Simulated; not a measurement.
# How long does CCSD(T) take for CH2AlPTe?

CH2AlPTe has 6 atoms, and is taken here as neutral and with spin multiplicity 1. A run at the CCSD(T)/def2-SVP level (86 basis functions) finished in 21 s, on 1 thread of an Intel Xeon at 2.5 GHz (Skylake/Cascade Lake).

Neighbour distances include: P–Te 2.58 Å, Al–Te 2.54 Å, Al–P 2.82 Å, C–P 1.68 Å. Single points, computed with an electronic-structure code. Settings: core potential. Hardware for each run: 1 thread of an Intel Xeon at 2.5 GHz (Skylake/Cascade Lake).
- PBE0 (def2-TZVPD, 200 functions; also forces): 28 s; energy −890.88762 hartree, HOMO–LUMO gap 3.59 eV, dipole 1.56 D
- MP2 (def2-TZVPP, 193 functions; 15 frozen orbitals): 26 s; energy −889.57237 hartree, correlation energy −0.83408 hartree
- CCSD(T) (def2-SVP, 86 functions; 15 frozen orbitals): 21 s; energy −888.94871 hartree, correlation energy −0.47037 hartree

No ratio to PBE0/def2-TZVPD is drawn for MP2/def2-TZVPP or CCSD(T)/def2-SVP, since the runs differ in settings.

Another geometry was used too. Neighbour distances include: P–Te 2.50 Å, Al–Te 2.54 Å, Al–P 2.79 Å, C–P 1.71 Å. Single point, run with an electronic-structure code. Settings: def2-SVP (86 functions); no search from other starts; core potential. r²SCAN-D4 took 5.1 s on 1 thread of an Intel Xeon at 2.5 GHz (Skylake/Cascade Lake). Result: energy −890.93943 hartree.

The CCSD(T)/def2-SVP run was launched with `dft run input.yaml --threads 1 --pin off --max-ram 2610MiB --events-out events.jsonl --progress --plain --runs-dir runs`.

Times are wall-clock times, each measured once on a host shared with other jobs, which makes it rough. The program was a development build of December 2026, and later builds may differ in speed. Unless noted, its times include a search for a lower state from other starts. The results hold for the settings shown, and need not be converged.
